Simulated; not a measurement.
# In5H9O12 at 2 levels of theory: results, times and hardware

In5H9O12 has 26 atoms, and is taken here as neutral and with spin multiplicity 3, which need not be its ground state. A run at the PBE0-D4/def2-TZVP level (676 basis functions) took 10 s, on one NVIDIA H100 GPU and 2 threads of an AMD EPYC 7R13 (Zen 3). Every run below took under a minute.

Neighbour distances: In–In 3.26 to 3.53 Å, In–O 2.00 to 2.55 Å, O–O 1.48 Å, O–H 0.98 to 1.01 Å. Single points, computed with an electronic-structure code. Settings: def2-TZVP (676 functions); unrestricted; no search from other starts; density fitting; core potential. Each one ran with one NVIDIA H100 GPU and 2 threads of an AMD EPYC 7R13 (Zen 3).

| Method | Energy (hartree) | Wall time | Notes |
| --- | --- | --- | --- |
| PBE-D4 | −1858.54946 | 12 s | started from an earlier run |
| PBE0-D4 | −1858.45113 | 10 s |  |

No ratio is drawn from the two times, since the runs differ in settings.

The PBE0-D4 run was launched with `dft run in.yaml --threads 2 --pin off --events-out ev --progress --plain --max-ram 22528MiB --backend cuda --devices 0, --max-vram 18GiB`.

Times are wall-clock times, each measured once on a shared host, where other jobs can slow it. Other jobs may have used the GPU too. The program was a development build of December 2026, and later builds may differ in speed. Results belong to these settings; their convergence is not shown here.
